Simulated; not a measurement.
# The cost of calculations on Zn33O32

The system is a supercell of composition Zn33O32 with a charge of +2 per cell. A run at the HSE06 level (65 atoms, 1×1×1 shifted k mesh) took 16 s, on one NVIDIA GB200 GPU and 8 threads of an Arm Neoverse V2. Every run below took under a minute.

Cell: 65 atoms, edges of 9.097 Å, angles of 90°, 11.58 Å³ per atom. Single point with forces, populations and analysis of states, computed with an electronic-structure code. Settings: plane waves to 420 eV with PAW; a 1×1×1 shifted k mesh; no spin polarisation; symmetry off. HSE06 took 16 s on one NVIDIA GB200 GPU and 8 threads of an Arm Neoverse V2. Result: gap 3.38 eV, largest force 0.280 eV/Å.

Starting cell: 65 atoms, edges of 9.097 Å, angles of 90°, 11.58 Å³ per atom. Its atoms' positions may differ from those above. Relaxation of the atoms, run with an electronic-structure code. Further output: populations. Settings: plane waves to 420 eV with PAW; a 1×1×1 shifted k mesh; no spin polarisation; symmetry off. PBEsol took 3.6 s on one NVIDIA GB200 GPU and 8 threads of an Arm Neoverse V2. Result: gap 1.73 eV.

The HSE06 run was launched with `dft run in.yaml --threads 8 --pin off --max-ram 118750MiB --runs-dir r --events-out ev --progress --plain --backend cuda --devices 0, --max-vram 170GiB`.

Each time is the wall time of a single run on a host shared with other jobs, which makes it rough. Other jobs may have used the GPU too. The program was a development build of December 2026, and later builds may differ in speed. Gaps lie between the cell's highest filled and lowest empty level on the k mesh. The results hold for the settings shown, and need not be converged.
